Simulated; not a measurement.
# What HF and r²SCAN cost for GeP2H2

GeP2H2 (SMILES [P]1[P-][GeH2]1) has 5 atoms, and is taken here with a charge of −1 and with spin multiplicity 2. A run at the r²SCAN-D4/def2-SVPD level (102 basis functions) finished in 2.2 s, on 2 threads of an Intel Xeon 6975P-C (Granite Rapids).

Neighbour distances: Ge–P 2.23 Å, P–P 2.19 Å, Ge–H 1.55 Å. Single points, computed with an electronic-structure code. Settings: unrestricted. Hardware for each run: 2 threads of an Intel Xeon 6975P-C (Granite Rapids).
- r²SCAN-D4 (def2-SVPD, 102 functions; no search from other starts): 2.2 s; energy −2760.42531 hartree
- HF (STO-3G, 38 functions): 0.56 s; energy −2726.54495 hartree

No cost ratio is given, since the runs differ in settings. The highest filled level lies above zero in at least one run, where the extra charge is then held only by the finite basis.

The r²SCAN-D4/def2-SVPD run was launched with `dft run input.yaml --threads 2 --pin off --max-ram 4350MiB --events-out events.jsonl --progress --plain --runs-dir runs`.

Times are wall-clock times, each measured once on a host shared with other jobs, which makes it rough. The times of the program are those of a development build of December 2026. Unless noted, its times include a search for a lower state from other starts. Results belong to these settings; their convergence is not shown here.
